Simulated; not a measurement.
# The cost of calculations on ZrCl2F2

ZrCl2F2 has 5 atoms, and is taken here with a charge of −1 and with spin multiplicity 2. A run at the PBE0-D4/def2-TZVPD level (212 basis functions) took 16 s, on 4 threads of an Arm Neoverse V1, building on an earlier run. Every run below took under a minute.

Neighbour distances: Zr–Cl 2.34 Å, Zr–F 1.89 Å. Single points, computed with an electronic-structure code. Settings: def2-TZVPD (212 functions); unrestricted; no search from other starts; core potential; started from an earlier run. Each one ran with 4 threads of an Arm Neoverse V1.

| Method | Energy (hartree) | Wall time |
| --- | --- | --- |
| PBE-D4 | −1167.06755 | 10 s |
| r²SCAN-D4 | −1167.49787 | 22 s |
| PBE0-D4 | −1167.11229 | 16 s |

No ratio to PBE-D4 is drawn for r²SCAN-D4 or PBE0-D4, because of a start from an earlier run. The highest filled level lies above zero in at least one run, where the extra charge is then held only by the finite basis.

The PBE0-D4 run was launched with `dft run in.yaml --threads 4 --pin off --events-out ev --progress --plain --max-ram 3916MiB`.

Each time is the wall time of a single run on a host shared with other jobs, which makes it rough. The times of the program are those of a development build of December 2026. The results hold for the settings shown, and need not be converged.
